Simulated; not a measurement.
# Timings for C2H8KNSn: HF and r²SCAN

C2H8KNSn has 13 atoms, and is taken here as neutral and with spin multiplicity 1. A run at the r²SCAN-D4/def2-SVP level (132 basis functions) finished in 3.6 s, on 2 threads of an Arm Neoverse V2. Every run below took under ten seconds.

Neighbour distances include: K–Sn 3.24 Å, Sn–C 2.31 Å, K–N 2.70 Å, K–C 3.20 Å. Single points, computed with an electronic-structure code. Each one ran with 2 threads of an Arm Neoverse V2.

| Method | Basis | Energy (hartree) | Wall time | Notes |
| --- | --- | --- | --- | --- |
| r²SCAN-D4 | def2-SVP (132 functions) | −949.77676 | 3.6 s | no search from other starts; core potential |
| HF | STO-3G (63 functions) | −6689.54428 | 0.69 s |  |

No cost ratio is given, since the runs differ in settings.

The r²SCAN-D4/def2-SVP run was launched with `dft run input.yaml --threads 2 --pin off --max-ram 4350MiB --events-out events.jsonl --progress --plain --runs-dir runs`.

Times are wall-clock times, each measured once on a host shared with other jobs, which makes it rough. The times of the program are those of a development build of December 2026. Unless noted, its times include a search for a lower state from other starts. The results hold for the settings shown, and need not be converged.
